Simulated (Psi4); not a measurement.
# How long does MP2 take for C2H2ClSi?

C2H2ClSi has 6 atoms, and is taken here with a charge of −1 and with spin multiplicity 1. A run at the MP2/6-311+G** level (116 basis functions) finished in 16 s in Psi4, on 1 thread of an Intel Xeon Platinum 8488C (Sapphire Rapids).

Neighbour distances: Si–Cl 2.05 Å, Si–C 1.82 Å, C–C 1.21 Å, Si–H 1.48 Å. Single points, run with Psi4 1.11. Settings: 6-311+G** (116 functions).

| Method | Energy (hartree) | Correlation energy (hartree) | HOMO–LUMO gap (eV) | Wall time | Hardware | Notes |
| --- | --- | --- | --- | --- | --- | --- |
| PBE | −826.69278 | – | 3.04 | 24 s | 1 thread, Intel Xeon Platinum 8488C (Sapphire Rapids) |  |
| M06-L | −827.11550 | – | 3.56 | 49 s | 1 thread, Intel Xeon Platinum 8124M (Skylake/Cascade Lake) |  |
| HF | −825.35063 | – | 8.80 | 14 s | 1 thread, Intel Xeon Platinum 8488C (Sapphire Rapids) | also forces |
| B3LYP | −827.17738 | – | 4.48 | 34 s | 1 thread, Intel Xeon Platinum 8124M (Skylake/Cascade Lake) | also forces |
| PBE0 | −826.76085 | – | 4.90 | 35 s | 1 thread, Intel Xeon Platinum 8124M (Skylake/Cascade Lake) | also forces |
| MP2 | −825.84391 | −0.49329 | – | 16 s | 1 thread, Intel Xeon Platinum 8488C (Sapphire Rapids) | 12 frozen orbitals |

No ratio to PBE is drawn for the higher levels, since the runs differ in hardware or settings.

The MP2 run was launched with `psi4 --qcschema input.json -n 1 --memory 1600MB`.

Each time is the wall time of a single run on a shared host, where other jobs can slow it. The results hold for the settings shown, and need not be converged.
